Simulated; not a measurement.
# CH6BNSi: results and run times by method

CH6BNSi has 10 atoms, and is taken here as neutral and with spin multiplicity 1. A run at the CCSD(T)/def2-TZVPP level (219 basis functions) needed 61 s, on 2 threads of an AMD EPYC 7B13 (Zen 3).

Neighbour distances include: Si–C 1.85 Å, B–Si 1.94 Å, C–N 1.48 Å, B–N 1.57 Å. Single points, run with an electronic-structure code. Each run used 2 threads of an AMD EPYC 7B13 (Zen 3).

| Method | Basis | Energy (hartree) | Correlation energy (hartree) | HOMO–LUMO gap (eV) | Dipole (D) | Wall time | Notes |
| --- | --- | --- | --- | --- | --- | --- | --- |
| LDA | def2-TZVPP (219 functions) | −408.52564 | – | 4.58 | – | 1.3 s |  |
| BLYP-D4 | def2-TZVPP (219 functions) | −410.75149 | – | 4.45 | – | 2.1 s |  |
| B97M-V | def2-TZVPP (219 functions) | −410.73248 | – | 4.98 | – | 8.5 s |  |
| r²SCAN-D4 | def2-TZVPP (219 functions) | −410.70290 | – | 5.33 | 3.40 | 4.4 s | also forces |
| BHLYP-D4 | def2-TZVPP (219 functions) | −410.73185 | – | 8.11 | – | 2.8 s |  |
| HSE06-D4 | def2-TZVPP (219 functions) | −410.52409 | – | 5.72 | – | 3.3 s |  |
| PBE0-D4 | def2-TZVPP (219 functions) | −410.53856 | – | 6.48 | – | 2.8 s |  |
| B2PLYP | def2-TZVPP (219 functions) | −410.56648 | – | – | – | 5.5 s | 8 frozen orbitals |
| MP2 | def2-QZVPP (421 functions) | −410.07449 | −0.65679 | – | – | 24 s | 8 frozen orbitals |
| RPA@PBE | def2-TZVPP (219 functions) | −410.40644 | −1.04579 | – | – | 4.8 s | 8 frozen orbitals |
| CCSD(T) | def2-TZVPP (219 functions) | −410.08574 | −0.68241 | – | – | 61 s | 8 frozen orbitals |

At the same numerical settings on the same kind of machine, B2PLYP/def2-TZVPP took about 4.2 times as long as LDA/def2-TZVPP, RPA@PBE/def2-TZVPP about 3.6 times and CCSD(T)/def2-TZVPP about 47 times. No ratio to LDA/def2-TZVPP is drawn for r²SCAN-D4/def2-TZVPP or MP2/def2-QZVPP, since the runs differ in settings.

The CCSD(T)/def2-TZVPP run was launched with `dft run in.yaml --threads 2 --pin off --events-out ev --progress --plain --max-ram 4352MiB`.

Each time is the wall time of a single run on a host shared with other jobs, which makes it rough. The times of the program are those of a development build of December 2026. Unless noted, its times include a search for a lower state from other starts. Results belong to these settings; their convergence is not shown here.
